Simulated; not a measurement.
# How long does r²SCAN take for CH6AlClSi?

CH6AlClSi (SMILES C1[SiH2][AlH2-][Cl+]1) has 10 atoms, and is taken here as neutral and with spin multiplicity 1. A run at the r²SCAN-D4/def2-SVP level (98 basis functions) needed 4.8 s, on 2 threads of an AMD EPYC (Zen 3).

Neighbour distances include: Al–Cl 2.28 Å, Al–Si 2.47 Å, C–Cl 1.78 Å, Si–C 1.98 Å. Single points, computed with an electronic-structure code. Hardware for each run: 2 threads of an AMD EPYC (Zen 3).

| Method | Basis | Energy (hartree) | Wall time | Notes |
| --- | --- | --- | --- | --- |
| r²SCAN-D4 | def2-SVP (98 functions) | −1033.35283 | 4.8 s | no search from other starts |
| HF | STO-3G (38 functions) | −1020.08816 | 1.1 s |  |

No cost ratio is given, since the runs differ in settings.

The r²SCAN-D4/def2-SVP run was launched with `dft run input.yaml --threads 2 --pin off --max-ram 4350MiB --events-out events.jsonl --progress --plain --runs-dir runs`.

Each time is the wall time of a single run on a host shared with other jobs, which makes it rough. The program was a development build of December 2026, and later builds may differ in speed. Unless noted, its times include a search for a lower state from other starts. Results belong to these settings; their convergence is not shown here.
